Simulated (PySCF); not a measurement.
# What CAM-B3LYP and PBE0 cost for C6H11ClO

C6H11ClO (SMILES CC1CCC(CCl)O1) has 19 atoms, and is taken here as neutral and with spin multiplicity 1. An NMR calculation at the PBE0/pcSseg-1 level (198 basis functions) needed 27 s in PySCF, on 1 thread of an AMD EPYC 7B13 (Zen 3). Every run below took under a minute.

Neighbour distances: C–Cl 1.79 Å, C–O 1.42 Å, C–C 1.52 to 1.53 Å, C–H 1.10 to 1.11 Å. TDDFT calculation with polarisability, run with PySCF 2.14.0 (with in-house routines). Settings: def2-SVPD (258 functions); density fitting; continuum solvent, dichloromethane. CAM-B3LYP (6 singlets) took 54 s on 1 thread of an AMD EPYC 7B13 (Zen 3). Result: lowest singlet excitation 7.17 eV, HOMO–LUMO gap 10.23 eV.

The geometry is the same as above. NMR calculation, computed with PySCF 2.14.0 (with in-house routines). Settings: pcSseg-1 (198 functions); density fitting; continuum solvent, dichloromethane. PBE0 took 27 s on 1 thread of an AMD EPYC 7B13 (Zen 3). Result: mean C shielding 134.1 ppm, mean H shielding 28.96 ppm, HOMO–LUMO gap 8.34 eV.

Times are wall-clock times, each measured once on a host shared with other jobs, which makes it rough. The results hold for the settings shown, and need not be converged.
